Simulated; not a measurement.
# How long does CCSD(T) take for C5H6BNO?

C5H6BNO (SMILES Bc1cccn1C=O) has 14 atoms, and is taken here as neutral and with spin multiplicity 1. A run at the CCSD(T)/def2-SVP level (142 basis functions) finished in 22 s, on 2 threads of an Intel Xeon 6975P-C (Granite Rapids). Every run below took under a minute.

Neighbour distances include: C–O 1.21 Å, C–N 1.38 to 1.42 Å, C–C 1.39 to 1.42 Å, B–C 1.52 Å. Single points, run with an electronic-structure code. Each run used 2 threads of an Intel Xeon 6975P-C (Granite Rapids).

| Method | Basis | Energy (hartree) | Correlation energy (hartree) | Wall time | Notes |
| --- | --- | --- | --- | --- | --- |
| MP2 | def2-TZVPP (332 functions) | −348.25392 | −1.31612 | 14 s | 8 frozen orbitals |
| CCSD(T) | def2-SVP (142 functions) | −347.71510 | −1.16514 | 22 s | 8 frozen orbitals |

No ratio is drawn from the two times, since the runs differ in settings.

Another geometry was used too. Neighbour distances include: C–O 1.20 Å, C–N 1.37 to 1.40 Å, C–C 1.36 to 1.41 Å, B–C 1.53 Å. Single point, run with an electronic-structure code. Settings: def2-SVP (142 functions); no search from other starts. r²SCAN-D4 took 2.1 s on 2 threads of an Intel Xeon 6975P-C (Granite Rapids). Result: energy −348.48951 hartree, HOMO–LUMO gap 3.74 eV.

The CCSD(T)/def2-SVP run was launched with `dft run input.yaml --threads 2 --pin off --max-ram 5220MiB --events-out events.jsonl --progress --plain --runs-dir runs`.

Each time is the wall time of a single run on a host shared with other jobs, which makes it rough. The times of the program are those of a development build of December 2026. Unless noted, its times include a search for a lower state from other starts. Results belong to these settings; their convergence is not shown here.
